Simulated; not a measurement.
# CH2F3 at 12 levels of theory: results, times and hardware

CH2F3 has 6 atoms, and is taken here as neutral and with spin multiplicity 2. A run at the CCSD(T)/def2-TZVPP level (152 basis functions) took 1.7 min, on 4 threads of an Arm Neoverse V1. Every run below took under five minutes.

Neighbour distances: C–F 1.25 Å, F–H 0.94 to 0.96 Å. No bond of normal length joins HF, CF and HF, which come within 1.72 Å. Single points, computed with an electronic-structure code. Settings: unrestricted. Each run used 4 threads of an Arm Neoverse V1.

| Method | Basis | Energy (hartree) | Correlation energy (hartree) | Wall time | Notes |
| --- | --- | --- | --- | --- | --- |
| LDA | def2-TZVPP (152 functions) | −336.55886 | – | 1.1 s |  |
| PBE-D4 | def2-TZVPP (152 functions) | −338.51105 | – | 1.9 s |  |
| B97M-V | def2-TZVPP (152 functions) | −338.72582 | – | 6.5 s |  |
| r²SCAN-D4 | def2-TZVPP (152 functions) | −338.69410 | – | 4.1 s |  |
| HF | STO-3G (22 functions) | −332.45883 | – | 0.15 s |  |
| B3LYP-D4 | def2-TZVPP (152 functions) | −338.85079 | – | 2.3 s |  |
| PBE0-D4 | def2-TZVPP (152 functions) | −338.50739 | – | 2.8 s |  |
| ωB97M-V | def2-TZVPP (152 functions) | −338.74902 | – | 13 s |  |
| B2PLYP | def2-TZVPP (152 functions) | −338.65069 | – | 4.0 s | 4 frozen orbitals |
| MP2 | def2-QZVPP (288 functions) | −338.36934 | −0.98616 | 15 s | 4 frozen orbitals |
| RPA@PBE | def2-TZVPP (152 functions) | −338.70446 | −1.39339 | 3.8 s | 4 frozen orbitals |
| CCSD(T) | def2-TZVPP (152 functions) | −338.31439 | −0.94629 | 1.7 min | 4 frozen orbitals |

No ratio to PBE-D4/def2-TZVPP is drawn for the higher levels, because of different settings or searches for a lower state.

The CCSD(T)/def2-TZVPP run was launched with `dft run in.yaml --threads 4 --pin off --events-out ev --progress --plain --max-ram 9574MiB`.

Each time is the wall time of a single run on a shared host, where other jobs can slow it. The times of the program are those of a development build of December 2026. Unless noted, its times include a search for a lower state from other starts. Results belong to these settings; their convergence is not shown here.
